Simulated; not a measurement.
Timings for BSiH3Br: PBE, CCSD(T) and more

BSiH3Br has 6 atoms, and is taken here with a charge of −1 and with spin multiplicity 1. A run at the CCSD(T)/def2-TZVPPD level (193 basis functions) finished in 90 s, on 2 threads of an Arm Neoverse V1. Every run below took under five minutes.

Neighbour distances: B–Br 2.05 Å, B–Si 2.07 Å, Si–H 1.51 to 1.52 Å. Single points, computed with an electronic-structure code. Settings: def2-TZVPPD (193 functions). Each one ran with 2 threads of an Arm Neoverse V1.

Method     Energy (hartree)  Correlation energy (hartree)  HOMO–LUMO gap (eV)  Wall time  Notes
PBE-D4     −2889.71575       –                             –                   2.9 s
r²SCAN-D4  −2890.23132       –                             –                   6.5 s
B3LYP-D4   −2890.36079       –                             –                   4.8 s
PBE0-D4    −2889.83710       –                             2.74                3.7 s
ωB97M-V    −2890.10578       –                             –                   15 s
CCSD(T)    −2888.32604       −0.57557                      –                   90 s       15 frozen orbitals

With matching settings and hardware, r²SCAN-D4 took about 2.2 times as long as PBE-D4, ωB97M-V about 5.0 times and CCSD(T) about 31 times. The highest filled level lies above zero in at least one run, where the extra charge is then held only by the finite basis.

The CCSD(T) run was launched with:
    dft run in.yaml --threads 2 --pin off --events-out ev --progress --plain --max-ram 4352MiB

Times are wall-clock times, each measured once on a shared host, where other jobs can slow it. The program was a development build of December 2026, and later builds may differ in speed. Unless noted, its times include a search for a lower state from other starts. Results belong to these settings; their convergence is not shown here.
